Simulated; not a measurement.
# The cost of calculations on Al10P10H30

Al10P10H30 has 50 atoms, and is taken here with a charge of +1 and with spin multiplicity 2. A run at the PBE0-D4/def2-SVP level (510 basis functions) took 13 s, on one NVIDIA H100 GPU and 2 threads of an AMD EPYC 7R13 (Zen 3). Every run below took under a minute.

Neighbour distances: Al–P 2.37 to 2.48 Å, P–H 1.42 Å, Al–H 1.59 to 1.60 Å. Single points, run with an electronic-structure code. Settings: def2-SVP (510 functions); unrestricted; no search from other starts; density fitting. Hardware for each run: one NVIDIA H100 GPU and 2 threads of an AMD EPYC 7R13 (Zen 3).

| Method | Energy (hartree) | Wall time | Notes |
| --- | --- | --- | --- |
| PBE-D4 | −5851.28882 | 10 s | started from an earlier run |
| revPBE-D4 | −5853.21633 | 9.5 s | started from an earlier run |
| PBE0-D4 | −5851.86810 | 13 s |  |

No ratio to PBE-D4 is drawn for PBE0-D4, since the runs differ in settings.

The PBE0-D4 run was launched with `dft run in.yaml --threads 2 --pin off --events-out ev --progress --plain --max-ram 22528MiB --backend cuda --devices 0, --max-vram 18GiB`.

Each time is the wall time of a single run on a shared host, where other jobs can slow it. Other jobs may have used the GPU too. The times of the program are those of a development build of December 2026. Results belong to these settings; their convergence is not shown here.
